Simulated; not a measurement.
# Timings for C8H12O6Si: PBE, MP2 and more

C8H12O6Si has 27 atoms, and is taken here as neutral and with spin multiplicity 1. A run at the MP2/6-31G* level (238 basis functions) needed 10 s, on 4 threads of an Arm Neoverse V2.

Neighbour distances include: Si–O 1.70 to 1.71 Å, Si–C 1.84 Å, C–O 1.21 to 1.37 Å, C–C 1.35 to 1.51 Å. Single points, computed with an electronic-structure code. Settings: no search from other starts. Each run used 4 threads of an Arm Neoverse V2.

| Method | Basis | Energy (hartree) | Correlation energy (hartree) | HOMO–LUMO gap (eV) | Dipole (D) | Wall time | Notes |
| --- | --- | --- | --- | --- | --- | --- | --- |
| PBE-D4 | def2-TZVP (543 functions) | −1052.42738 | – | 4.39 | 1.61 | 13 s | started from an earlier run; also forces |
| r²SCAN-D4 | def2-TZVP (543 functions) | −1053.01069 | – | 4.94 | – | 22 s | started from an earlier run |
| PBE0-D4 | def2-TZVP (543 functions) | −1052.46577 | – | 7.04 | – | 30 s | started from an earlier run |
| MP2 | 6-31G* (238 functions) | −1050.37790 | −2.15843 | – | – | 10 s | 19 frozen orbitals |

No ratio to PBE-D4/def2-TZVP is drawn for r²SCAN-D4/def2-TZVP, PBE0-D4/def2-TZVP or MP2/6-31G*, since the runs differ in settings.

The MP2/6-31G* run was launched with `dft run in.yaml --threads 4 --pin off --events-out ev --progress --plain --max-ram 6963MiB`.

Each time is the wall time of a single run on a host shared with other jobs, which makes it rough. The times of the program are those of a development build of December 2026. Results belong to these settings; their convergence is not shown here.
